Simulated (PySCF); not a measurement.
# C8H7Cl: results and run times by method

C8H7Cl (SMILES Clc1cccc2c1CC2) has 16 atoms, and is taken here as neutral and with spin multiplicity 1. A TDDFT calculation at the PBE0/def2-SVPD level (243 basis functions) needed 85 s in PySCF, on 1 thread of an Arm Neoverse N1. Every run below took under five minutes.

Neighbour distances: C–Cl 1.73 Å, C–C 1.37 to 1.56 Å, C–H 1.08 to 1.09 Å. TDDFT calculations with polarisability, computed with PySCF 2.14.0 (with in-house routines). Settings: density fitting. Each run used 1 thread of an Arm Neoverse N1.

| Method | Basis | Lowest singlet excitation (eV) | HOMO–LUMO gap (eV) | Wall time | Notes |
| --- | --- | --- | --- | --- | --- |
| OLYP | 6-31G (99 functions) | 5.23 | 5.02 | 20 s | 1 singlet and 5 triplets; continuum solvent, tetrahydrofuran |
| PBE0 | def2-SVPD (243 functions) | 5.29 | 6.56 | 85 s | 6 singlets and 2 triplets |

No cost ratio is given, since the runs differ in settings.

Each time is the wall time of a single run on a shared host, where other jobs can slow it. Results belong to these settings; their convergence is not shown here.
